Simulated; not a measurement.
# Timings for Ag2Te: PBE, CCSD(T) and more

Ag2Te has 3 atoms, and is taken here with a charge of +1 and with spin multiplicity 2. A run at the CCSD(T)/def2-SVP level (88 basis functions) finished in 17 s, on 4 threads of an Intel Xeon Platinum 8259CL (Cascade Lake), building on an earlier run.

Neighbour distances: Ag–Te 2.61 Å, Ag–Ag 3.50 Å. Single points, run with an electronic-structure code. Settings: unrestricted; no search from other starts; core potential; started from an earlier run. Each one ran with 4 threads of an Intel Xeon Platinum 8259CL (Cascade Lake).

| Method | Basis | Energy (hartree) | Correlation energy (hartree) | Wall time | Notes |
| --- | --- | --- | --- | --- | --- |
| PBE-D4 | def2-TZVP (130 functions) | −561.84074 | – | 2.3 s |  |
| B97M-V | def2-TZVP (130 functions) | −561.78469 | – | 8.0 s |  |
| r²SCAN-D4 | def2-TZVP (130 functions) | −562.02054 | – | 5.5 s | also forces |
| HF | def2-TZVP (130 functions) | −559.10399 | – | 2.7 s |  |
| BHLYP-D4 | def2-TZVP (130 functions) | −561.58212 | – | 4.3 s |  |
| LC-ωPBE | def2-TZVP (130 functions) | −561.88750 | – | 4.3 s |  |
| PBE0-D4 | def2-TZVP (130 functions) | −561.82398 | – | 3.3 s |  |
| MP2 | def2-TZVP (130 functions) | −560.46517 | −1.36118 | 3.1 s | 4 frozen orbitals |
| RPA@PBE | def2-TZVP (130 functions) | −560.79390 | −1.75600 | 4.9 s | 4 frozen orbitals |
| CCSD(T) | def2-SVP (88 functions) | −559.77929 | −0.75185 | 17 s | 4 frozen orbitals |

No ratio to PBE-D4/def2-TZVP is drawn for the higher levels, because of different settings or a start from an earlier run.

The CCSD(T)/def2-SVP run was launched with `dft run in.yaml --threads 4 --pin off --events-out ev --progress --plain --max-ram 3916MiB`.

Each time is the wall time of a single run on a host shared with other jobs, which makes it rough. The program was a development build of December 2026, and later builds may differ in speed. Results belong to these settings; their convergence is not shown here.
